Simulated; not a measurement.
# The cost of calculations on C3H8Ge

C3H8Ge (SMILES C[CH]1[CH2][GeH2]1) has 12 atoms, and is taken here as neutral and with spin multiplicity 1. A run at the CCSD(T)/def2-TZVPP level (253 basis functions) finished in 3.8 min, on 4 threads of an Arm Neoverse V1. Every run below took under five minutes.

Neighbour distances: Ge–C 1.95 Å, C–C 1.50 to 1.52 Å, Ge–H 1.52 Å, C–H 1.08 to 1.10 Å. Single points, computed with an electronic-structure code. Each one ran with 4 threads of an Arm Neoverse V1.

| Method | Basis | Energy (hartree) | Correlation energy (hartree) | HOMO–LUMO gap (eV) | Dipole (D) | Wall time | Notes |
| --- | --- | --- | --- | --- | --- | --- | --- |
| PBE-D4 | def2-TZVPP (253 functions) | −2195.64984 | – | 4.96 | 0.37 | 2.9 s | also forces |
| r²SCAN-D4 | def2-TZVPP (253 functions) | −2196.04648 | – | 5.40 | 0.40 | 6.0 s | also forces |
| PBE0-D4 | def2-TZVPP (253 functions) | −2195.72581 | – | 6.79 | – | 3.5 s |  |
| ωB97M-V | def2-TZVPP (253 functions) | −2195.93600 | – | 10.63 | 0.24 | 14 s | also forces |
| ωB97X-V | def2-TZVPP (253 functions) | −2195.90533 | – | 10.95 | – | 9.0 s |  |
| B2PLYP | def2-TZVPP (253 functions) | −2195.64140 | – | – | – | 7.0 s | 12 frozen orbitals |
| MP2 | def2-QZVPP (500 functions) | −2194.74188 | −1.08419 | – | – | 32 s | 12 frozen orbitals |
| CCSD(T) | def2-TZVPP (253 functions) | −2194.46731 | −0.85711 | – | – | 3.8 min | 12 frozen orbitals |

At the same numerical settings on the same kind of machine, r²SCAN-D4/def2-TZVPP took about 2.1 times as long as PBE-D4/def2-TZVPP, and ωB97M-V/def2-TZVPP about 4.9 times. No ratio to PBE-D4/def2-TZVPP is drawn for the other higher levels, since the runs differ in settings.

The CCSD(T)/def2-TZVPP run was launched with `dft run in.yaml --threads 4 --pin off --events-out ev --progress --plain --max-ram 10444MiB`.

Times are wall-clock times, each measured once on a shared host, where other jobs can slow it. The times of the program are those of a development build of December 2026. Unless noted, its times include a search for a lower state from other starts. Results belong to these settings; their convergence is not shown here.
